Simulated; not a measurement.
# How long does CCSD(T) take for C5H3FN2?

C5H3FN2 (SMILES C#Cc1cnc(F)[nH]1) has 11 atoms, and is taken here as neutral and with spin multiplicity 1. A run at the CCSD(T)/def2-SVP level (127 basis functions) finished in 55 s, on 2 threads of an Intel Xeon at 2.5 GHz (Skylake/Cascade Lake). Every run below took under a minute.

Neighbour distances include: C–F 1.31 Å, C–N 1.29 to 1.39 Å, C–C 1.21 to 1.41 Å, N–H 1.01 Å. Single points, computed with an electronic-structure code. Hardware for each run: 2 threads of an Intel Xeon at 2.5 GHz (Skylake/Cascade Lake).

| Method | Basis | Energy (hartree) | Correlation energy (hartree) | Wall time | Notes |
| --- | --- | --- | --- | --- | --- |
| MP2 | def2-TZVPP (290 functions) | −400.90333 | −1.40275 | 29 s | 8 frozen orbitals |
| CCSD(T) | def2-SVP (127 functions) | −400.24327 | −1.20498 | 55 s | 8 frozen orbitals |

No cost ratio is given, since the runs differ in settings.

Another geometry was used too. Neighbour distances include: C–F 1.32 Å, C–N 1.29 to 1.38 Å, C–C 1.20 to 1.40 Å, N–H 1.01 Å. Single point, run with an electronic-structure code. Settings: def2-SVP (127 functions); no search from other starts. r²SCAN-D4 took 4.5 s on 2 threads of an Intel Xeon at 2.5 GHz (Skylake/Cascade Lake). Result: energy −401.09532 hartree, HOMO–LUMO gap 4.44 eV.

The CCSD(T)/def2-SVP run was launched with `dft run input.yaml --threads 2 --pin off --max-ram 5220MiB --events-out events.jsonl --progress --plain --runs-dir runs`.

Times are wall-clock times, each measured once on a host shared with other jobs, which makes it rough. The program was a development build of December 2026, and later builds may differ in speed. Unless noted, its times include a search for a lower state from other starts. The results hold for the settings shown, and need not be converged.
